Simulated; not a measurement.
# C3H13BNP at 2 levels of theory: results, times and hardware

C3H13BNP (SMILES CCNC[BH2-][PH3+]) has 19 atoms, and is taken here as neutral and with spin multiplicity 1. A run at the r²SCAN-D4/def2-SVP level (153 basis functions) took 1.9 s, on 4 threads of an Arm Neoverse V1. Every run below took under ten seconds.

Neighbour distances include: B–P 1.95 Å, C–N 1.46 to 1.47 Å, C–C 1.52 Å, B–C 1.64 Å. Single points, run with an electronic-structure code. Each one ran with 4 threads of an Arm Neoverse V1.

| Method | Basis | Energy (hartree) | Wall time | Notes |
| --- | --- | --- | --- | --- |
| r²SCAN-D4 | def2-SVP (153 functions) | −542.65176 | 1.9 s | no search from other starts |
| HF | STO-3G (47 functions) | −534.78715 | 0.20 s |  |

No ratio is drawn from the two times, since the runs differ in settings.

The r²SCAN-D4/def2-SVP run was launched with `dft run input.yaml --threads 4 --pin off --max-ram 7830MiB --events-out events.jsonl --progress --plain --runs-dir runs`.

Each time is the wall time of a single run on a host shared with other jobs, which makes it rough. The program was a development build of December 2026, and later builds may differ in speed. Unless noted, its times include a search for a lower state from other starts. Results belong to these settings; their convergence is not shown here.
